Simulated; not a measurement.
# C8H15NO2Ti at 11 levels of theory: results, times and hardware

C8H15NO2Ti has 27 atoms, and is taken here as neutral and with spin multiplicity 1. A run at the CCSD(T)/def2-TZVPP level (615 basis functions) finished in 2.1 min, on one NVIDIA H100 GPU and 11 threads of an AMD EPYC 7R13 (Zen 3). Every run below took under five minutes.

Neighbour distances include: Ti–O 1.82 to 1.84 Å, Ti–N 1.90 Å, Ti–C 2.37 to 2.94 Å, C–O 1.39 Å. Single points, computed with an electronic-structure code. Each one ran with one NVIDIA H100 GPU and 11 threads of an AMD EPYC 7R13 (Zen 3).

| Method | Basis | Energy (hartree) | Correlation energy (hartree) | HOMO–LUMO gap (eV) | Dipole (D) | Wall time | Notes |
| --- | --- | --- | --- | --- | --- | --- | --- |
| LDA | def2-TZVPP (615 functions) | −1362.44617 | – | 2.70 | – | 8.0 s |  |
| revPBE-D4 | def2-TZVPP (615 functions) | −1368.71535 | – | 2.81 | – | 6.5 s |  |
| B97M-V | def2-TZVPP (615 functions) | −1368.64746 | – | 3.16 | – | 8.5 s |  |
| r²SCAN-D4 | def2-TZVPP (615 functions) | −1368.59158 | – | 3.08 | 1.96 | 4.6 s | also forces |
| HSE06-D4 | def2-TZVPP (615 functions) | −1368.06241 | – | 4.18 | – | 5.5 s |  |
| PBE0-D4 | def2-TZVPP (615 functions) | −1368.10052 | – | 4.95 | – | 4.9 s |  |
| ωB97X-V | def2-TZVPP (615 functions) | −1368.60437 | – | 9.38 | – | 5.0 s |  |
| PBE-QIDH | def2-TZVPP (615 functions) | −1367.89691 | – | – | – | 6.5 s | 16 frozen orbitals |
| MP2 | def2-QZVPP (1170 functions) | −1367.26248 | −2.67532 | – | – | 10 s | 16 frozen orbitals |
| RPA@PBE | def2-TZVPP (615 functions) | −1368.31328 | −3.94245 | – | – | 9.5 s | 16 frozen orbitals |
| CCSD(T) | def2-TZVPP (615 functions) | −1367.21968 | −2.67011 | – | – | 2.1 min | 16 frozen orbitals |

No ratio to LDA/def2-TZVPP is drawn for the higher levels, because of different settings or a GPU on a shared host.

The CCSD(T)/def2-TZVPP run was launched with `dft run in.yaml --threads 11 --pin off --events-out ev --progress --plain --max-ram 174080MiB --backend cuda --devices 0, --max-vram 75GiB`.

Times are wall-clock times, each measured once on a shared host, where other jobs can slow it. The program was a development build of December 2026, and later builds may differ in speed. Unless noted, its times include a search for a lower state from other starts. The results hold for the settings shown, and need not be converged.
